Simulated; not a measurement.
Pb8SeS7: results and run times by method

The system is a periodic cell of composition Pb8SeS7. A run at the r²SCAN level (64 atoms, 1×1×1 shifted k mesh) took 16 s, on one NVIDIA H100 GPU and 4 threads of an AMD EPYC 7R13 (Zen 3). Every run below took under a minute.

Cell: 64 atoms, edges of 11.849 Å, angles of 90°, 25.99 Å³ per atom. Single point with forces, populations, fields on a grid and analysis of states, run with an electronic-structure code. Settings: plane waves to 500 eV with PAW; a 1×1×1 shifted k mesh; no spin polarisation; symmetry off. r²SCAN took 16 s on one NVIDIA H100 GPU and 4 threads of an AMD EPYC 7R13 (Zen 3). Result: gap 1.76 eV, largest force 0.015 eV/Å.

Starting cell: 64 atoms, edges of 11.848 Å, angles of 90°, 25.99 Å³ per atom. Relaxation of the atoms and part of the cell, run with an electronic-structure code. Further output: populations. Settings: plane waves to 420 eV with PAW; a 1×1×1 shifted k mesh; no spin polarisation; symmetry off. PBEsol took 24 s on one NVIDIA H100 GPU and 4 threads of an AMD EPYC 7R13 (Zen 3). Result: relaxed volume 25.99 Å³/atom, gap 1.51 eV.

The r²SCAN run was launched with:
    dft run in.yaml --threads 4 --pin off --max-ram 61750MiB --runs-dir r --events-out ev --progress --plain --backend cuda --devices 0, --max-vram 37GiB

Times are wall-clock times, each measured once on a shared host, where other jobs can slow it. Other jobs may have used the GPU too. The times of the program are those of a development build of December 2026. Gaps are read on the k mesh, which can miss the band edges. The results hold for the settings shown, and need not be converged.
